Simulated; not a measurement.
# How long does CCSD(T) take for C2H3BSn?

C2H3BSn (SMILES [CH]1=[Sn]2[CH2][B]12) has 7 atoms, and is taken here as neutral and with spin multiplicity 1. A run at the CCSD(T)/def2-TZVP level (161 basis functions) needed 47 s, on 2 threads of an Arm Neoverse V2.

Neighbour distances: Sn–C 2.16 to 2.49 Å, B–Sn 2.35 Å, B–C 1.41 to 1.48 Å, C–H 1.08 to 1.10 Å. Single points, run with an electronic-structure code. Settings: core potential. Each one ran with 2 threads of an Arm Neoverse V2.
- PBE0 (def2-TZVPD, 194 functions; also forces): 5.4 s; energy −317.03739 hartree, HOMO–LUMO gap 4.73 eV, dipole 1.62 D
- CCSD(T) (def2-TZVP, 161 functions; 7 frozen orbitals): 47 s; energy −316.26959 hartree, correlation energy −0.76992 hartree

No cost ratio is given, since the runs differ in settings.

Another geometry was used too. Neighbour distances: Sn–C 2.17 to 2.41 Å, B–Sn 2.38 Å, B–C 1.41 to 1.49 Å, C–H 1.07 to 1.09 Å. Single point, computed with an electronic-structure code. Settings: def2-SVP (83 functions); no search from other starts; core potential. r²SCAN-D4 took 1.4 s on 2 threads of an Arm Neoverse V2. Result: energy −317.05775 hartree.

The CCSD(T)/def2-TZVP run was launched with `dft run input.yaml --threads 2 --pin off --max-ram 4350MiB --events-out events.jsonl --progress --plain --runs-dir runs`.

Each time is the wall time of a single run on a host shared with other jobs, which makes it rough. The program was a development build of December 2026, and later builds may differ in speed. Unless noted, its times include a search for a lower state from other starts. The results hold for the settings shown, and need not be converged.
